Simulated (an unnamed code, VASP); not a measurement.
# What HSE06 cost for Na6Ta8Zn2O24

The system is a supercell of composition Na6Ta8Zn2O24. A run at the HSE06 level (40 atoms, 1×1×1 shifted k mesh) took 75 s in the unnamed code, on 7 threads of an Arm Neoverse V2.

Cell: 40 atoms, edges of 7.890 Å, angles of 90°, 12.28 Å³ per atom. Single point with forces, populations and analysis of states, run with the unnamed code. Settings: plane waves to 420 eV with PAW; a 1×1×1 shifted k mesh; no spin polarisation; symmetry off. HSE06 took 75 s on 7 threads of an Arm Neoverse V2. Result: gap 2.03 eV, largest force 0.178 eV/Å.

Cell: 40 atoms, edges of 7.890 Å, angles of 90°, 12.28 Å³ per atom. Its atoms' positions may differ from those above. Single point with forces and stress, run with VASP 6.6.1. Settings: plane waves to 520 eV with PAW (Na_pv, O, Ta_pv, Zn); a 1×1×1 shifted k mesh; no spin polarisation; symmetry off; PBEsol. Result: gap 0.32 eV, pressure −5.5 GPa, largest force 0.336 eV/Å.

The HSE06 run was launched with `dft run in.yaml --threads 7 --pin off --max-ram 13300MiB --runs-dir r --events-out ev --progress --plain`.

Each time is the wall time of a single run on a shared host, where other jobs can slow it. The times of the unnamed code are those of a development build of December 2026. Gaps lie between the cell's highest filled and lowest empty level on the k mesh. The 1×1×1 mesh is coarse, and a denser one would cost more. Results belong to these settings; their convergence is not shown here.
